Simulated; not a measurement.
# Timings for Al2B2H6: PBE, CCSD(T) and more

Al2B2H6 has 10 atoms, and is taken here as neutral and with spin multiplicity 1. A run at the CCSD(T)/def2-TZVPP level (230 basis functions) finished in 63 s, on 2 threads of an Arm Neoverse V1.

Neighbour distances: Al–B 1.99 to 2.17 Å, B–B 1.64 Å, Al–H 1.58 to 1.87 Å, B–H 1.19 to 1.36 Å. Single points, run with an electronic-structure code. Settings: def2-TZVPP (230 functions). Each one ran with 2 threads of an Arm Neoverse V1.

| Method | Energy (hartree) | Correlation energy (hartree) | HOMO–LUMO gap (eV) | Wall time | Notes |
| --- | --- | --- | --- | --- | --- |
| PBE-D4 | −537.75232 | – | – | 3.0 s |  |
| r²SCAN-D4 | −538.02386 | – | – | 6.0 s |  |
| B3LYP-D4 | −538.18449 | – | – | 4.0 s |  |
| PBE0-D4 | −537.81455 | – | 4.56 | 3.9 s |  |
| ωB97M-V | −538.03328 | – | – | 13 s |  |
| CCSD(T) | −537.08996 | −0.46442 | – | 63 s | 12 frozen orbitals |

At the same numerical settings on the same kind of machine, r²SCAN-D4 took about 2.0 times as long as PBE-D4, ωB97M-V about 4.2 times and CCSD(T) about 21 times.

The CCSD(T) run was launched with `dft run in.yaml --threads 2 --pin off --events-out ev --progress --plain --max-ram 4352MiB`.

Times are wall-clock times, each measured once on a shared host, where other jobs can slow it. The program was a development build of December 2026, and later builds may differ in speed. Unless noted, its times include a search for a lower state from other starts. The results hold for the settings shown, and need not be converged.
